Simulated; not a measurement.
# The cost of calculations on Ta3Au

The system is a crystal of composition Ta3Au. A relaxation of cell and atoms at the r²SCAN level (8 atoms, 6×6×2 k mesh) took 70 s, on 1 thread of a virtual AMD Turin (Zen 5). Every run below took under five minutes.

Starting cell: 8 atoms, space group P6_3/mmc, edges of 4.661, 4.661 and 8.142 Å, angles of 90°, 90° and 120°, 19.15 Å³ per atom. Relaxations of cell and atoms, computed with an electronic-structure code. Settings: a 6×6×2 k mesh; no spin polarisation.

| Method | Basis | Relaxed volume (Å³/atom) | Gap (eV) | Wall time | Hardware |
| --- | --- | --- | --- | --- | --- |
| PBE | PAW, 420 eV | 18.97 | none | 62 s | 1 thread, Arm Neoverse V1 |
| r²SCAN | PAW, 500 eV | 18.64 | none | 70 s | 1 thread, virtual AMD Turin (Zen 5) |

No ratio is drawn from the two times, since the runs differ in hardware and settings.

The r²SCAN run was launched with `dft run input.yaml --threads 1 --pin off --max-ram 3072MiB --backend cpu --events-out ev --progress --plain --runs-dir out`.

Times are wall-clock times, each measured once on a host shared with other jobs, which makes it rough. The program was a development build of December 2026, and later builds may differ in speed. The results hold for the settings shown, and need not be converged.
